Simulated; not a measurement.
Timings for N2H4S: r²SCAN and PBE0

N2H4S (SMILES NSN) has 7 atoms, and is taken here as neutral and with spin multiplicity 3, which need not be its ground state. A run at the PBE0/def2-TZVPD level (156 basis functions) finished in 20 s, on 2 threads of an AMD EPYC (Zen 3).

Neighbour distances: N–S 1.67 Å, N–H 1.01 Å. Single point, run with an electronic-structure code. Settings: def2-TZVPD (156 functions); unrestricted. PBE0 took 20 s on 2 threads of an AMD EPYC (Zen 3). Result: energy −509.69920 hartree.

Another geometry was used too. Neighbour distances: N–S 1.69 Å, N–H 1.01 Å. Single point, run with an electronic-structure code. Settings: def2-SVP (66 functions); unrestricted; no search from other starts. r²SCAN-D4 took 4.8 s on 2 threads of an AMD EPYC (Zen 3). Result: energy −509.56370 hartree.

The PBE0/def2-TZVPD run was launched with:
    dft run input.yaml --threads 2 --pin off --max-ram 4350MiB --events-out events.jsonl --progress --plain --runs-dir runs

Times are wall-clock times, each measured once on a shared host, where other jobs can slow it. The program was a development build of December 2026, and later builds may differ in speed. Unless noted, its times include a search for a lower state from other starts. Results belong to these settings; their convergence is not shown here.
